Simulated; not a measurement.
# Timings for Be2ZnSe3: PBE, r²SCAN and more

The system is a crystal of composition Be2ZnSe3. A run at the r²SCAN level (6 atoms, 8×8×8 k mesh) finished in 16 s, on 4 threads of an Arm Neoverse V2, building on an earlier run.

Cell: 6 atoms, space group I-4m2, edges of 8.556 Å, angles of 154.5°, 154.5° and 36.4°, 19.30 Å³ per atom. Single points, computed with an electronic-structure code. Settings: no spin polarisation.

| Method | Basis | k mesh | Gap (eV) | Pressure (GPa) | Largest force (eV/Å) | Wall time | Hardware | Notes |
| --- | --- | --- | --- | --- | --- | --- | --- | --- |
| LDA | PAW, 420 eV | 8×8×8 | 2.46 | −4.7 | 0.199 | 3.6 min | 1 thread, Intel Xeon Platinum 8375C (Ice Lake) | also forces, stress, bands on a path, DOS, Bader charges, populations and fields on a grid |
| PBE | PAW, 420 eV | 6×6×6 | 2.65 | 0.0 | 0.007 | 3.5 s | 4 threads, Arm Neoverse V2 | also forces and stress |
| r²SCAN | PAW, 500 eV | 8×8×8 | 3.11 | – | – | 16 s | 4 threads, Arm Neoverse V2 | started from an earlier run; also analysis of states |

No ratio to PBE is drawn for r²SCAN, since the runs differ in settings.

The r²SCAN run was launched with `dft run input.yaml --threads 4 --pin off --max-ram 8192MiB --backend cpu --events-out ev --progress --plain --runs-dir out`.

Each time is the wall time of a single run on a shared host, where other jobs can slow it. The times of the program are those of a development build of December 2026. Gaps are read on the k mesh, which can miss the band edges. The results hold for the settings shown, and need not be converged.
